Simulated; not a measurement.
# What LDA and CCSD(T) cost for C2H9AlSi

C2H9AlSi (SMILES C[CH]([AlH2])[SiH3]) has 13 atoms, and is taken here as neutral and with spin multiplicity 1. A run at the CCSD(T)/def2-TZVPP level (272 basis functions) needed 90 s, on 4 threads of an Arm Neoverse V2. Every run below took under five minutes.

Neighbour distances include: Si–C 1.87 Å, Al–C 1.96 Å, C–C 1.54 Å, Si–H 1.49 Å. Single points, run with an electronic-structure code. Hardware for each run: 4 threads of an Arm Neoverse V2.

| Method | Basis | Energy (hartree) | Correlation energy (hartree) | HOMO–LUMO gap (eV) | Dipole (D) | Wall time | Notes |
| --- | --- | --- | --- | --- | --- | --- | --- |
| LDA | def2-TZVPP (272 functions) | −610.54838 | – | 3.93 | – | 1.2 s |  |
| BLYP-D4 | def2-TZVPP (272 functions) | −613.53176 | – | 4.10 | – | 1.9 s |  |
| B97M-V | def2-TZVPP (272 functions) | −613.44930 | – | 4.56 | – | 9.5 s |  |
| r²SCAN-D4 | def2-TZVPP (272 functions) | −613.46480 | – | 4.65 | 1.15 | 4.4 s | also forces |
| HSE06-D4 | def2-TZVPP (272 functions) | −613.21780 | – | 5.29 | – | 2.9 s |  |
| PBE0-D4 | def2-TZVPP (272 functions) | −613.23696 | – | 6.06 | – | 2.8 s |  |
| r²SCAN0-D4 | def2-TZVPP (272 functions) | −613.45312 | – | 6.39 | – | 4.3 s |  |
| B2PLYP | def2-TZVPP (272 functions) | −613.24950 | – | – | – | 4.6 s | 12 frozen orbitals |
| MP2 | def2-QZVPP (524 functions) | −612.48140 | −0.60658 | – | – | 20 s | 12 frozen orbitals |
| RPA@PBE | def2-TZVPP (272 functions) | −612.85617 | −1.05220 | – | – | 4.5 s | 12 frozen orbitals |
| CCSD(T) | def2-TZVPP (272 functions) | −612.50722 | −0.65257 | – | – | 90 s | 12 frozen orbitals |

At the same numerical settings on the same kind of machine, B2PLYP/def2-TZVPP took about 3.8 times as long as LDA/def2-TZVPP, RPA@PBE/def2-TZVPP about 3.7 times and CCSD(T)/def2-TZVPP about 75 times. No ratio to LDA/def2-TZVPP is drawn for r²SCAN-D4/def2-TZVPP or MP2/def2-QZVPP, since the runs differ in settings.

The CCSD(T)/def2-TZVPP run was launched with `dft run in.yaml --threads 4 --pin off --events-out ev --progress --plain --max-ram 10444MiB`.

Times are wall-clock times, each measured once on a host shared with other jobs, which makes it rough. The times of the program are those of a development build of December 2026. Unless noted, its times include a search for a lower state from other starts. The results hold for the settings shown, and need not be converged.
